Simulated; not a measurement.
# BSiF: results and run times by method

BSiF has 3 atoms, and is taken here as neutral and with spin multiplicity 3, which need not be its ground state. A run at the CCSDT(Q)/cc-pVTZ level (94 basis functions) needed 32 s, on one NVIDIA H100 GPU and 2 threads of an AMD EPYC 7R13 (Zen 3).

Neighbour distances: B–Si 1.90 Å, B–F 1.28 Å. Single points, computed with an electronic-structure code. Settings: unrestricted.

| Method | Basis | Energy (hartree) | Correlation energy (hartree) | Dipole (D) | Wall time | Hardware | Notes |
| --- | --- | --- | --- | --- | --- | --- | --- |
| PBE | cc-pVTZ (94 functions) | −413.90194 | – | – | 1.5 s | 1 × NVIDIA H100 + 2 threads, AMD EPYC 7R13 (Zen 3) |  |
| B97M-V | cc-pVTZ (94 functions) | −414.08575 | – | – | 1.9 s | 1 × NVIDIA H100 + 2 threads, AMD EPYC 7R13 (Zen 3) |  |
| r²SCAN | cc-pVTZ (94 functions) | −414.09876 | – | 1.05 | 1.4 s | 1 × NVIDIA H100 + 2 threads, AMD EPYC 7R13 (Zen 3) | also forces |
| HF | cc-pVTZ (94 functions) | −413.07636 | – | – | 0.86 s | 1 thread, AMD EPYC 7R13 (Zen 3) |  |
| B3LYP | cc-pVTZ (94 functions) | −414.20287 | – | – | 1.3 s | 1 × NVIDIA H100 + 2 threads, AMD EPYC 7R13 (Zen 3) |  |
| PBE0 | cc-pVTZ (94 functions) | −413.92912 | – | 0.91 | 1.6 s | 1 × NVIDIA H100 + 2 threads, AMD EPYC 7R13 (Zen 3) | also forces |
| ωB97M-V | cc-pVTZ (94 functions) | −414.12952 | – | 0.81 | 2.2 s | 1 × NVIDIA H100 + 2 threads, AMD EPYC 7R13 (Zen 3) | also forces |
| B2PLYP | cc-pVTZ (94 functions) | −413.98383 | – | – | 1.8 s | 1 × NVIDIA H100 + 2 threads, AMD EPYC 7R13 (Zen 3) | 7 frozen orbitals |
| MP2 | def2-SVP (46 functions) | −413.12783 | −0.30849 | – | 0.91 s | 1 thread, Arm Neoverse N1 | 7 frozen orbitals; no search from other starts |
| RPA@PBE | cc-pVTZ (94 functions) | −413.71512 | −0.67136 | – | 1.6 s | 1 × NVIDIA H100 + 2 threads, AMD EPYC 7R13 (Zen 3) | 7 frozen orbitals |
| CCSD(T) | cc-pVTZ (94 functions) | −413.51574 | −0.43937 | – | 5.0 s | 1 × NVIDIA H100 + 2 threads, AMD EPYC 7R13 (Zen 3) | 7 frozen orbitals; also forces |
| CCSD(T) | def2-QZVPP (184 functions) | −413.56182 | −0.46980 | – | 22 s | 4 threads, Arm Neoverse V1 | 7 frozen orbitals |
| CCSDT(Q) | cc-pVTZ (94 functions) | −413.51801 | −0.44163 | – | 32 s | 1 × NVIDIA H100 + 2 threads, AMD EPYC 7R13 (Zen 3) | 7 frozen orbitals |

No ratio to PBE/cc-pVTZ is drawn for the higher levels, because of different hardware or settings or searches for a lower state. CCSDT(Q)/cc-pVTZ lies 2.27 millihartree below CCSD(T)/cc-pVTZ.

The CCSDT(Q)/cc-pVTZ run was launched with `dft run in.yaml --threads 2 --pin off --events-out ev --progress --plain --max-ram 16896MiB --backend cuda --devices 0, --max-vram 18GiB`.

Each time is the wall time of a single run on a shared host, where other jobs can slow it. Other jobs may have used the GPU too. The program was a development build of December 2026, and later builds may differ in speed. Unless noted, its times include a search for a lower state from other starts. The results hold for the settings shown, and need not be converged.
